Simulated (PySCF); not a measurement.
# Timings for C6H11FSi: ωB97X-D and PBE0

C6H11FSi (SMILES CCC1C=CC(F)[SiH2]1) has 19 atoms, and is taken here as neutral and with spin multiplicity 1. An NMR calculation at the PBE0/pcSseg-1 level (198 basis functions) took 1.8 min in PySCF, on 1 thread of an AMD EPYC. Every run below took under five minutes.

Neighbour distances include: Si–C 1.92 to 1.93 Å, C–F 1.39 Å, C–C 1.32 to 1.54 Å, Si–H 1.46 Å. NMR calculations with field gradients, computed with PySCF 2.14.0 (with in-house routines). Settings: pcSseg-1 (198 functions); density fitting.
- PBE0 (also fields on a grid): 1.8 min on 1 thread of an AMD EPYC; mean C shielding 108.8 ppm, mean H shielding 28.45 ppm, HOMO–LUMO gap 7.37 eV
- ωB97X-D (continuum solvent, benzene): 25 s on 1 thread of an AMD EPYC 9B45 (Zen 5); mean C shielding 109.3 ppm, mean H shielding 28.57 ppm, HOMO–LUMO gap 11.05 eV

No ratio is drawn from the two times, since the runs differ in hardware and settings.

Times are wall-clock times, each measured once on a shared host, where other jobs can slow it. The results hold for the settings shown, and need not be converged.
